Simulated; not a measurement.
# TaRu5 at 3 levels of theory: results, times and hardware

The system is a crystal of composition TaRu5. A run at the r²SCAN level (6 atoms, 12×12×8 k mesh) took 40 s, on 4 threads of an Intel Xeon 6975P-C (Granite Rapids). Every run below took under five minutes.

Cell: 6 atoms, space group P-62m, edges of 4.788, 4.788 and 4.375 Å, angles of 90°, 90° and 120°, 14.48 Å³ per atom. Single points with forces and stress, run with an electronic-structure code. Settings: no spin polarisation.
- PBE (plane waves to 420 eV with PAW; 6×6×4 mesh): 1.1 s on 4 threads of an Intel Xeon 6975P-C (Granite Rapids); no gap, pressure −0.2 GPa, largest force 0.003 eV/Å
- PBEsol (plane waves to 420 eV with PAW; 12×12×8 mesh; also bands on a path, DOS, Bader charges and populations): 4.1 min on 1 thread of an AMD EPYC 7R43 (Zen 3); no gap, pressure −9.7 GPa, largest force 0.064 eV/Å
- r²SCAN (plane waves to 500 eV with PAW; 12×12×8 mesh; also bands on a path, DOS, Bader charges, populations and fields on a grid): 40 s on 4 threads of an Intel Xeon 6975P-C (Granite Rapids); no gap, pressure −5.8 GPa, largest force 0.055 eV/Å

No ratio to PBE is drawn for r²SCAN, since the runs differ in settings.

The r²SCAN run was launched with `dft run input.yaml --threads 4 --pin off --max-ram 8192MiB --backend cpu --events-out ev --progress --plain --runs-dir out`.

Each time is the wall time of a single run on a host shared with other jobs, which makes it rough. The program was a development build of December 2026, and later builds may differ in speed. The results hold for the settings shown, and need not be converged.
